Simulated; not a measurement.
# How long does r²SCAN take for YTiGeAs3?

The system is a periodic cell of composition YTiGeAs3. A run at the r²SCAN level (6 atoms, 8×8×4 k mesh) took 2.5 min, on 1 thread of an Intel Xeon at 2.7 GHz.

Cell: 6 atoms, edges of 3.878, 4.008 and 8.771 Å, angles of 102.2°, 102.7° and 90°, 21.64 Å³ per atom. Single points with forces and stress, computed with an electronic-structure code. Settings: an 8×8×4 k mesh; no spin polarisation. Each one ran with 1 thread of an Intel Xeon at 2.7 GHz.
- PBE (plane waves to 420 eV with PAW; also bands on a path, DOS, Bader charges and populations): 5.2 min; no gap, pressure 0.0 GPa, largest force 0.005 eV/Å
- r²SCAN (plane waves to 500 eV with PAW): 2.5 min; no gap, pressure −0.9 GPa, largest force 0.245 eV/Å

No cost ratio is given, since the runs differ in settings.

The r²SCAN run was launched with `dft run input.yaml --threads 1 --pin off --max-ram 2560MiB --backend cpu --events-out ev --progress --plain --runs-dir out`.

Each time is the wall time of a single run on a shared host, where other jobs can slow it. The program was a development build of December 2026, and later builds may differ in speed. Results belong to these settings; their convergence is not shown here.
